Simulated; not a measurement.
How long does HSE06 take for Sr31CrO32?

The system is a supercell of composition Sr31CrO32 with a charge of +2 per cell. A run at the HSE06 level (64 atoms, 1×1×1 shifted k mesh) needed 48 s, on one NVIDIA GB300 GPU and 8 threads of an Arm Neoverse V2.

Cell: 64 atoms, edges of 10.245 Å, angles of 90°, 16.80 Å³ per atom. Single point with forces, populations and analysis of states, run with an electronic-structure code. Settings: plane waves to 420 eV with PAW; a 1×1×1 shifted k mesh; no spin polarisation; symmetry off. HSE06 took 48 s on one NVIDIA GB300 GPU and 8 threads of an Arm Neoverse V2. Result: gap 2.83 eV, largest force 0.274 eV/Å.

Starting cell: 64 atoms, edges of 10.245 Å, angles of 90°, 16.80 Å³ per atom. Its atoms' positions may differ from those above. Relaxation of the atoms, run with an electronic-structure code. Further output: populations. Settings: plane waves to 420 eV with PAW; a 1×1×1 shifted k mesh; no spin polarisation; symmetry off. PBEsol took 21 s on one NVIDIA GB300 GPU and 8 threads of an Arm Neoverse V2. Result: gap 0.02 eV.

The HSE06 run was launched with:
    dft run in.yaml --threads 8 --pin off --max-ram 118750MiB --runs-dir r --events-out ev --progress --plain --backend cuda --devices 0,

Each time is the wall time of a single run on a shared host, where other jobs can slow it. Other jobs may have used the GPU too. The times of the program are those of a development build of December 2026. Gaps lie between the cell's highest filled and lowest empty level on the k mesh. Results belong to these settings; their convergence is not shown here.
